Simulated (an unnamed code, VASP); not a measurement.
# Timings for NaBa3: PBE and more

The system is a crystal of composition NaBa3.

Cell: 4 atoms, space group Pm-3m, edges of 6.233 Å, angles of 90°, 60.53 Å³ per atom. Single points, run with VASP 6.6.1. Settings: plane waves to 520 eV with PAW (Ba_sv, Na_pv); no spin polarisation.

| Method | k mesh | Gap (eV) | Pressure (GPa) | Wall time | Hardware | Notes |
| --- | --- | --- | --- | --- | --- | --- |
| PBE | 8×8×8 | none | −0.2 | 3.9 min | 1 MPI rank, AMD EPYC 7R13 (Zen 3) |  |
| PBEsol | 8×8×8 | none | −0.7 | 3.4 min | 1 MPI rank, Intel Xeon Platinum 8259CL (Cascade Lake) |  |
| r²SCAN | 7×7×7 | none | 0.0 | 6.5 min | 1 MPI rank, Intel Xeon Platinum 8488C (Sapphire Rapids) | also fields on a grid |

No ratio to PBE is drawn for r²SCAN, since the runs differ in hardware and settings. The time of r²SCAN includes a first step with PBE, which took 53 s.

Another cell: 4 atoms, space group Pm-3m, edges of 6.183 Å, angles of 90°, 59.09 Å³ per atom. Single point with forces, stress, DOS, populations and fields on a grid, computed with the unnamed code. Settings: plane waves to 420 eV with PAW; a 4×4×4 k mesh; no spin polarisation; PBE0. Result: no gap, pressure 0.5 GPa.

Starting cell: 4 atoms, space group Pm-3m, edges of 6.230 Å, angles of 90°, 60.45 Å³ per atom. Relaxation of cell and atoms, computed with VASP 6.6.1. Settings: plane waves to 550 eV with PAW (Ba_sv, Na_pv); an 8×8×8 k mesh; no spin polarisation. r²SCAN took 20 min with 1 MPI rank on an Intel Xeon. Result: relaxed volume 60.81 Å³/atom, no gap.

The time of r²SCAN includes a first relaxation with PBE, which took 3.7 min.

The PBE0 run was launched with `dft run input.yaml --threads 2 --pin off --max-ram 5120MiB --backend cpu --events-out ev --progress --plain --runs-dir out`.

Times are wall-clock times, each measured once on a host shared with other jobs, which makes it rough. The unnamed code was a development build of December 2026. The results hold for the settings shown, and need not be converged.
